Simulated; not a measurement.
Timings for MgSi2NH7O: LDA, CCSD(T) and more

MgSi2NH7O has 12 atoms, and is taken here as neutral and with spin multiplicity 1. A run at the CCSD(T)/def2-TZVPP level (276 basis functions) took 79 s, on 4 threads of an Intel Xeon 6975P-C (Granite Rapids). Every run below took under five minutes.

Neighbour distances include: Mg–Si 3.10 Å, Si–N 1.71 Å, Mg–O 1.75 Å, Mg–N 1.92 Å. Single points, run with an electronic-structure code. Each one ran with 4 threads of an Intel Xeon 6975P-C (Granite Rapids).

Method      Basis                       Energy (hartree)  Correlation energy (hartree)  HOMO–LUMO gap (eV)  Dipole (D)  Wall time  Notes
LDA         def2-TZVPP (276 functions)  −909.12453        –                             3.79                –           1.2 s
revPBE-D4   def2-TZVPP (276 functions)  −913.24292        –                             4.07                –           1.4 s
B97M-V      def2-TZVPP (276 functions)  −913.20970        –                             4.35                –           4.8 s
r²SCAN-D4   def2-TZVPP (276 functions)  −913.29059        –                             4.64                1.32        3.0 s      also forces
HSE06-D4    def2-TZVPP (276 functions)  −912.91399        –                             5.21                –           2.8 s
PBE0-D4     def2-TZVPP (276 functions)  −912.94008        –                             5.97                –           2.5 s
r²SCAN0-D4  def2-TZVPP (276 functions)  −913.26026        –                             6.40                –           3.8 s
PBE-QIDH    def2-TZVPP (276 functions)  −912.71897        –                             –                   –           3.9 s      13 frozen orbitals
MP2         def2-QZVPP (527 functions)  −912.10381        −1.00651                      –                   –           16 s       13 frozen orbitals
RPA@PBE     def2-TZVPP (276 functions)  −912.50975        −1.51200                      –                   –           8.5 s      13 frozen orbitals
CCSD(T)     def2-TZVPP (276 functions)  −912.05177        −0.98973                      –                   –           79 s       13 frozen orbitals

At the same numerical settings on the same kind of machine, PBE-QIDH/def2-TZVPP took about 3.3 times as long as LDA/def2-TZVPP, RPA@PBE/def2-TZVPP about 7.1 times and CCSD(T)/def2-TZVPP about 66 times. No ratio to LDA/def2-TZVPP is drawn for r²SCAN-D4/def2-TZVPP or MP2/def2-QZVPP, since the runs differ in settings.

The CCSD(T)/def2-TZVPP run was launched with:
    dft run in.yaml --threads 4 --pin off --events-out ev --progress --plain --max-ram 10444MiB

Each time is the wall time of a single run on a shared host, where other jobs can slow it. The times of the program are those of a development build of December 2026. Unless noted, its times include a search for a lower state from other starts. The results hold for the settings shown, and need not be converged.
